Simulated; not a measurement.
How long does CCSD(T) take for CH5NO?

CH5NO (SMILES [NH3+]C[O]) has 8 atoms, and is taken here with a charge of +1 and with spin multiplicity 2. A run at the CCSD(T)/def2-SVP level (67 basis functions) took 7.8 s, on 1 thread of an Arm Neoverse V1. Every run below took under a minute.

Neighbour distances: C–O 1.30 Å, C–N 1.57 Å, N–H 1.03 Å, C–H 1.11 Å. Single points, run with an electronic-structure code. Settings: unrestricted. Each run used 1 thread of an Arm Neoverse V1.

Method   Basis                       Energy (hartree)  Correlation energy (hartree)  Wall time  Notes
PBE0     def2-TZVPD (159 functions)  −170.63117        –                             9.9 s      also forces
MP2      def2-TZVPP (163 functions)  −170.44308        −0.56977                      7.8 s      3 frozen orbitals
CCSD(T)  def2-SVP (67 functions)     −170.17697        −0.50660                      7.8 s      3 frozen orbitals

No ratio to PBE0/def2-TZVPD is drawn for MP2/def2-TZVPP or CCSD(T)/def2-SVP, since the runs differ in settings.

Another geometry was used too. Neighbour distances: C–O 1.25 Å, C–N 1.59 Å, N–H 1.03 Å, C–H 1.12 Å. Single point, run with an electronic-structure code. Settings: def2-SVP (67 functions); unrestricted; no search from other starts. r²SCAN-D4 took 2.9 s on 1 thread of an Arm Neoverse V1. Result: energy −170.52861 hartree.

The CCSD(T)/def2-SVP run was launched with:
    dft run input.yaml --threads 1 --pin off --max-ram 2610MiB --events-out events.jsonl --progress --plain --runs-dir runs

Times are wall-clock times, each measured once on a host shared with other jobs, which makes it rough. The program was a development build of December 2026, and later builds may differ in speed. Unless noted, its times include a search for a lower state from other starts. Results belong to these settings; their convergence is not shown here.
